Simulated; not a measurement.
# CuHO2 at 9 levels of theory: results, times and hardware

CuHO2 has 4 atoms, and is taken here as neutral and with spin multiplicity 5, which need not be its ground state. A run at the CCSD(T)/def2-SVP level (64 basis functions) took 1.9 min, on 1 thread of an AMD EPYC 7R13 (Zen 3).

Neighbour distances: Cu–O 1.71 Å, Cu–H 1.43 Å. Single points, run with an electronic-structure code. Settings: def2-SVP (64 functions); unrestricted. Hardware for each run: 1 thread of an AMD EPYC 7R13 (Zen 3).

| Method | Energy (hartree) | Correlation energy (hartree) | Wall time | Notes |
| --- | --- | --- | --- | --- |
| PBE | −1790.55248 | – | 18 s |  |
| r²SCAN | −1790.87958 | – | 28 s |  |
| HF | −1788.64571 | – | 13 s |  |
| B3LYP | −1790.98663 | – | 13 s |  |
| PBE0 | −1790.53058 | – | 14 s |  |
| ωB97M-V | −1790.78423 | – | 37 s |  |
| B2PLYP | −1790.46624 | – | 19 s | 11 frozen orbitals |
| RPA@PBE | −1789.51328 | −0.98129 | 21 s | 11 frozen orbitals |
| CCSD(T) | −1789.26653 | −0.62082 | 1.9 min | 11 frozen orbitals |

No ratio to PBE is drawn for the higher levels, because of searches for a lower state. The T1 diagnostic reaches 0.088, so coupled cluster is less dependable here than usual.

The CCSD(T) run was launched with `dft run in.yaml --threads 1 --pin off --events-out ev --progress --plain --max-ram 4096MiB --backend cpu`.

Each time is the wall time of a single run on a shared host, where other jobs can slow it. The program was a development build of December 2026, and later builds may differ in speed. Unless noted, its times include a search for a lower state from other starts. The results hold for the settings shown, and need not be converged.
